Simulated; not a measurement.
How long does r²SCAN take for Si3NH7S?

Si3NH7S (SMILES N[Si][SiH2]S[SiH3]) has 12 atoms, and is taken here as neutral and with spin multiplicity 1. A run at the r²SCAN-D4/def2-SVP level (121 basis functions) needed 5.4 s, on 2 threads of an AMD EPYC (Zen 3). Every run below took under ten seconds.

Neighbour distances include: Si–S 2.11 to 2.21 Å, Si–Si 2.28 Å, Si–N 1.72 Å, Si–H 1.45 to 1.48 Å. Single points, run with an electronic-structure code. Each one ran with 2 threads of an AMD EPYC (Zen 3).

Method     Basis                     Energy (hartree)  Wall time  Notes
r²SCAN-D4  def2-SVP (121 functions)  −1325.07112       5.4 s      no search from other starts
HF         STO-3G (48 functions)     −1307.80801       1.1 s

No ratio is drawn from the two times, since the runs differ in settings.

The r²SCAN-D4/def2-SVP run was launched with:
    dft run input.yaml --threads 2 --pin off --max-ram 4350MiB --events-out events.jsonl --progress --plain --runs-dir runs

Times are wall-clock times, each measured once on a shared host, where other jobs can slow it. The times of the program are those of a development build of December 2026. Unless noted, its times include a search for a lower state from other starts. Results belong to these settings; their convergence is not shown here.
